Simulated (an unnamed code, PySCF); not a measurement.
What r²SCAN and CCSD(T) cost for C4H8O3

C4H8O3 (SMILES CC(CO)OC=O) has 15 atoms, and is taken here as neutral and with spin multiplicity 1. A run at the CCSD(T)/def2-SVP level (138 basis functions) finished in 28 s in the unnamed code, on 4 threads of an Arm Neoverse V2.

Neighbour distances: C–O 1.20 to 1.45 Å, C–C 1.51 to 1.53 Å, O–H 0.97 Å, C–H 1.10 to 1.11 Å. Single points, run with the unnamed code. Hardware for each run: 4 threads of an Arm Neoverse V2.

Method   Basis                       Energy (hartree)  Correlation energy (hartree)  Wall time  Notes
MP2      def2-TZVPP (329 functions)  −382.25371        −1.37867                      7.5 s      7 frozen orbitals
CCSD(T)  def2-SVP (138 functions)    −381.61738        −1.19072                      28 s       7 frozen orbitals

No cost ratio is given, since the runs differ in settings.

Another geometry was used too. Neighbour distances: C–O 1.20 to 1.44 Å, C–C 1.52 to 1.53 Å, O–H 0.96 Å, C–H 1.09 to 1.10 Å. TDDFT calculation with polarisability, computed with PySCF 2.14.0 (with in-house routines). Settings: def2-SVPD (213 functions); density fitting; PBE0 (6 singlets and 2 triplets). Result: lowest singlet excitation 5.93 eV, HOMO–LUMO gap 8.18 eV.

Another geometry was used too. Neighbour distances: C–O 1.20 to 1.44 Å, C–C 1.52 to 1.54 Å, O–H 0.96 Å, C–H 1.09 to 1.10 Å. Single point, computed with the unnamed code. Settings: def2-SVP (138 functions); no search from other starts. r²SCAN-D4 took 1.7 s on 4 threads of an Arm Neoverse V2. Result: energy −382.41563 hartree.

The CCSD(T)/def2-SVP run was launched with:
    dft run input.yaml --threads 4 --pin off --max-ram 7830MiB --events-out events.jsonl --progress --plain --runs-dir runs

Each time is the wall time of a single run on a shared host, where other jobs can slow it. The unnamed code was a development build of December 2026, and later builds may differ in speed. Unless noted, its times include a search for a lower state from other starts. Results belong to these settings; their convergence is not shown here.
